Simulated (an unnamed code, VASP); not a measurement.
# How long does HSE06 take for Cs2PdCl4?

The system is a crystal of composition Cs2PdCl4. A run at the HSE06 level (7 atoms, 1×1×2 k mesh) finished in 97 s in VASP, with 1 MPI rank on an Intel Xeon Platinum 8488C (Sapphire Rapids).

Starting cell: 7 atoms, space group P4/mmm, edges of 7.416, 7.416 and 4.679 Å, angles of 90°, 36.76 Å³ per atom. Relaxations of cell and atoms, run with the unnamed code. Settings: a 4×4×6 k mesh; no spin polarisation.
- PBE (plane waves to 420 eV with PAW): relaxed volume 39.37 Å³/atom, gap 1.70 eV
- r²SCAN (plane waves to 500 eV with PAW (an earlier set)): relaxed volume 37.66 Å³/atom, gap 2.00 eV

Another cell: 7 atoms, space group P4/mmm, edges of 7.420, 7.420 and 4.682 Å, angles of 90°, 36.83 Å³ per atom. Single point with forces, stress and fields on a grid, run with VASP 6.6.1. Settings: plane waves to 400 eV with PAW (Cl, Cs_sv, Pd); a 1×1×2 k mesh; no spin polarisation. HSE06 took 97 s with 1 MPI rank on an Intel Xeon Platinum 8488C (Sapphire Rapids). Result: gap 3.98 eV, pressure 0.3 GPa, largest force 0.146 eV/Å.

The time of HSE06 includes a first step with PBE, which took 13 s.

Each step of the HSE06 run was launched with `mpirun -np 1 vasp_std > vasp.out`.

Each time is the wall time of a single run on a host shared with other jobs, which makes it rough. The unnamed code was a development build of December 2026. Gaps are read on the k mesh, which can miss the band edges. The 1×1×2 mesh is coarse, and a denser one would cost more. Results belong to these settings; their convergence is not shown here.
